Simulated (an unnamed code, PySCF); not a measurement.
# The cost of calculations on C4H10O

C4H10O (SMILES CC(C)(C)O) has 15 atoms, and is taken here as neutral and with spin multiplicity 1. A run at the CCSD(T)/def2-TZVPP level (295 basis functions) took 17 min in the unnamed code, on 4 threads of an Arm Neoverse V1.

Neighbour distances: C–O 1.43 Å, C–C 1.52 Å, O–H 0.96 Å, C–H 1.09 Å. Single points, run with the unnamed code.

| Method | Basis | Energy (hartree) | Correlation energy (hartree) | HOMO–LUMO gap (eV) | Dipole (D) | Wall time | Hardware | Notes |
| --- | --- | --- | --- | --- | --- | --- | --- | --- |
| LDA | def2-TZVPP (295 functions) | −231.71831 | – | 6.08 | – | 3.5 s | 4 threads, Arm Neoverse V1 |  |
| BLYP-D4 | def2-TZVPP (295 functions) | −233.67627 | – | 6.02 | – | 3.5 s | 4 threads, Arm Neoverse V1 |  |
| B97M-V | def2-TZVPP (295 functions) | −233.75175 | – | 6.77 | – | 13 s | 4 threads, Arm Neoverse V1 |  |
| r²SCAN-D4 | def2-TZVPP (295 functions) | −233.63340 | – | 7.17 | 1.49 | 7.5 s | 4 threads, Arm Neoverse V1 | also forces |
| HF | 3-21G (65 functions) | −230.87238 | – | 17.78 | – | 1.1 s | 1 thread, Arm Neoverse V2 |  |
| HSE06-D4 | def2-TZVPP (295 functions) | −233.48503 | – | 7.80 | – | 6.0 s | 4 threads, Arm Neoverse V1 |  |
| PBE0-D4 | def2-TZVPP (295 functions) | −233.49944 | – | 8.57 | – | 6.0 s | 4 threads, Arm Neoverse V1 |  |
| r²SCAN0-D4 | def2-TZVPP (295 functions) | −233.61154 | – | 9.29 | – | 8.0 s | 4 threads, Arm Neoverse V1 |  |
| PBE-QIDH | def2-TZVPP (295 functions) | −233.46357 | – | – | – | 11 s | 4 threads, Arm Neoverse V1 | 5 frozen orbitals |
| MP2 | def2-QZVPP (585 functions) | −233.28191 | −1.01685 | – | – | 50 s | 4 threads, Arm Neoverse V1 | 5 frozen orbitals |
| RPA@PBE | def2-TZVPP (295 functions) | −233.77487 | −1.56992 | – | – | 7.5 s | 4 threads, Arm Neoverse V1 | 5 frozen orbitals |
| CCSD(T) | def2-TZVPP (295 functions) | −233.29269 | −1.03880 | – | – | 17 min | 4 threads, Arm Neoverse V1 | 5 frozen orbitals |

At the same numerical settings on the same kind of machine, PBE-QIDH/def2-TZVPP took about 3.1 times as long as LDA/def2-TZVPP, RPA@PBE/def2-TZVPP about 2.1 times and CCSD(T)/def2-TZVPP about 280 times. No ratio to LDA/def2-TZVPP is drawn for r²SCAN-D4/def2-TZVPP or MP2/def2-QZVPP, since the runs differ in settings.

The geometry is the same as above. Single points with forces, run with PySCF 2.14.0. Each one ran with 1 thread of an Intel Xeon at 2.5 GHz (Skylake/Cascade Lake).

| Method | Basis | Energy (hartree) | HOMO–LUMO gap (eV) | Dipole (D) |
| --- | --- | --- | --- | --- |
| PBE | 6-311G** (150 functions) | −233.42676 | 6.16 | 1.41 |
| TPSS | 3-21G (65 functions) | −232.42585 | 7.33 | 1.48 |
| HF | def2-SVP (120 functions) | −231.98899 | 16.09 | 1.72 |
| PBE0 | def2-SVP (120 functions) | −233.22663 | 8.96 | 1.51 |

The CCSD(T)/def2-TZVPP run was launched with `dft run in.yaml --threads 4 --pin off --events-out ev --progress --plain --max-ram 10444MiB`.

Each time is the wall time of a single run on a host shared with other jobs, which makes it rough. The times of the unnamed code are those of a development build of December 2026. Unless noted, its times include a search for a lower state from other starts. Results belong to these settings; their convergence is not shown here.
